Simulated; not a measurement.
# CH5FSi2: results and run times by method

CH5FSi2 (SMILES F[SiH2]C=[SiH2]) has 9 atoms, and is taken here as neutral and with spin multiplicity 1. A run at the CCSD(T)/def2-SVP level (89 basis functions) took 7.5 s, on 1 thread of an Intel Xeon Platinum 8488C (Sapphire Rapids). Every run below took under a minute.

Neighbour distances: Si–F 1.64 Å, Si–C 1.71 to 1.84 Å, Si–H 1.48 to 1.49 Å, C–H 1.10 Å. Single points, run with an electronic-structure code. Each run used 1 thread of an Intel Xeon Platinum 8488C (Sapphire Rapids).

| Method | Basis | Energy (hartree) | Correlation energy (hartree) | HOMO–LUMO gap (eV) | Dipole (D) | Wall time | Notes |
| --- | --- | --- | --- | --- | --- | --- | --- |
| PBE0 | def2-TZVPD (208 functions) | −719.64149 | – | 5.26 | 3.17 | 15 s | also forces |
| MP2 | def2-TZVPP (216 functions) | −718.84088 | −0.65864 | – | – | 8.4 s | 12 frozen orbitals |
| CCSD(T) | def2-SVP (89 functions) | −718.37356 | −0.57561 | – | – | 7.5 s | 12 frozen orbitals |

No ratio to PBE0/def2-TZVPD is drawn for MP2/def2-TZVPP or CCSD(T)/def2-SVP, since the runs differ in settings.

Another geometry was used too. Neighbour distances: Si–F 1.62 Å, Si–C 1.76 to 1.86 Å, Si–H 1.46 Å, C–H 1.08 Å. Single point, run with an electronic-structure code. Settings: def2-SVP (89 functions); no search from other starts. r²SCAN-D4 took 1.7 s on 1 thread of an Intel Xeon Platinum 8488C (Sapphire Rapids). Result: energy −719.52886 hartree.

The CCSD(T)/def2-SVP run was launched with `dft run input.yaml --threads 1 --pin off --max-ram 2610MiB --events-out events.jsonl --progress --plain --runs-dir runs`.

Times are wall-clock times, each measured once on a shared host, where other jobs can slow it. The program was a development build of December 2026, and later builds may differ in speed. Unless noted, its times include a search for a lower state from other starts. The results hold for the settings shown, and need not be converged.
